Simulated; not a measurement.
# How long does CCSD(T) take for C6H6BN?

C6H6BN (SMILES Bc1ccc(C#C)[nH]1) has 14 atoms, and is taken here as neutral and with spin multiplicity 1. A run at the CCSD(T)/def2-SVP level (142 basis functions) took 18 s, on 2 threads of an Intel Xeon 6975P-C (Granite Rapids). Every run below took under a minute.

Neighbour distances include: C–N 1.36 to 1.39 Å, C–C 1.22 to 1.41 Å, B–C 1.51 Å, N–H 1.01 Å. Single points, computed with an electronic-structure code. Each one ran with 2 threads of an Intel Xeon 6975P-C (Granite Rapids).
- MP2 (def2-TZVPP, 332 functions; 8 frozen orbitals): 11 s; energy −311.10026 hartree, correlation energy −1.23568 hartree
- CCSD(T) (def2-SVP, 142 functions; 8 frozen orbitals): 18 s; energy −310.63349 hartree, correlation energy −1.10886 hartree

No ratio is drawn from the two times, since the runs differ in settings.

Another geometry was used too. Neighbour distances include: C–N 1.35 to 1.37 Å, C–C 1.20 to 1.40 Å, B–C 1.51 Å, N–H 1.01 Å. Single point, computed with an electronic-structure code. Settings: def2-SVP (142 functions); no search from other starts. r²SCAN-D4 took 1.7 s on 2 threads of an Intel Xeon 6975P-C (Granite Rapids). Result: energy −311.35504 hartree, HOMO–LUMO gap 3.39 eV.

The CCSD(T)/def2-SVP run was launched with `dft run input.yaml --threads 2 --pin off --max-ram 5220MiB --events-out events.jsonl --progress --plain --runs-dir runs`.

Times are wall-clock times, each measured once on a host shared with other jobs, which makes it rough. The times of the program are those of a development build of December 2026. Unless noted, its times include a search for a lower state from other starts. The results hold for the settings shown, and need not be converged.
